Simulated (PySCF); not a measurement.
# Timings for C2H6Au: PBE, CAM-B3LYP and more

C2H6Au has 9 atoms, and is taken here with a charge of −1 and with spin multiplicity 1. A run at the CAM-B3LYP level (90 basis functions) needed 5.3 s in PySCF, on 2 threads of an Arm Neoverse V2, building on an earlier run. Every run below took under ten seconds.

Neighbour distances: Au–C 2.13 Å, C–H 1.11 Å. Single points with forces, computed with PySCF 2.14.0. Settings: Au def2-SVP with ECP60, C def2-SVP, H def2-SVP (90 functions); density fitting; started from an earlier run. Hardware for each run: 2 threads of an Arm Neoverse V2.
- BLYP: 4.5 s; energy −215.45223 hartree, HOMO–LUMO gap 4.67 eV
- PBE: 4.5 s; energy −215.45299 hartree, HOMO–LUMO gap 4.84 eV
- CAM-B3LYP: 5.3 s; energy −215.42912 hartree, HOMO–LUMO gap 8.50 eV

No ratio to PBE is drawn for CAM-B3LYP, because of a start from an earlier run. The highest filled level lies above zero in at least one run, where the extra charge is then held only by the finite basis.

The CAM-B3LYP run was launched with `OMP_NUM_THREADS=2 python run.py`.

Each time is the wall time of a single run on a shared host, where other jobs can slow it. The results hold for the settings shown, and need not be converged.
